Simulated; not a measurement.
# What r²SCAN and PBE0 cost for InSiH5O4

InSiH5O4 has 11 atoms, and is taken here as neutral and with spin multiplicity 3, which need not be its ground state. A run at the PBE0/def2-SVPD level (188 basis functions) needed 32 s, on 2 threads of an Arm Neoverse V2. Every run below took under a minute.

Neighbour distances include: In–Si 2.93 Å, In–O 2.10 to 2.39 Å, Si–O 1.61 to 1.72 Å, In–H 1.72 Å. Single point, run with an electronic-structure code. Settings: def2-SVPD (188 functions); unrestricted; core potential. PBE0 took 32 s on 2 threads of an Arm Neoverse V2. Result: energy −782.78879 hartree.

Another geometry was used too. Neighbour distances include: In–Si 2.85 Å, In–O 2.08 to 2.37 Å, Si–O 1.59 to 1.69 Å, In–H 1.68 Å. Single point, computed with an electronic-structure code. Settings: def2-SVP (125 functions); unrestricted; no search from other starts; core potential. r²SCAN-D4 took 7.8 s on 2 threads of an Arm Neoverse V2. Result: energy −783.09647 hartree.

The PBE0/def2-SVPD run was launched with `dft run input.yaml --threads 2 --pin off --max-ram 5220MiB --events-out events.jsonl --progress --plain --runs-dir runs`.

Times are wall-clock times, each measured once on a host shared with other jobs, which makes it rough. The times of the program are those of a development build of December 2026. Unless noted, its times include a search for a lower state from other starts. The results hold for the settings shown, and need not be converged.
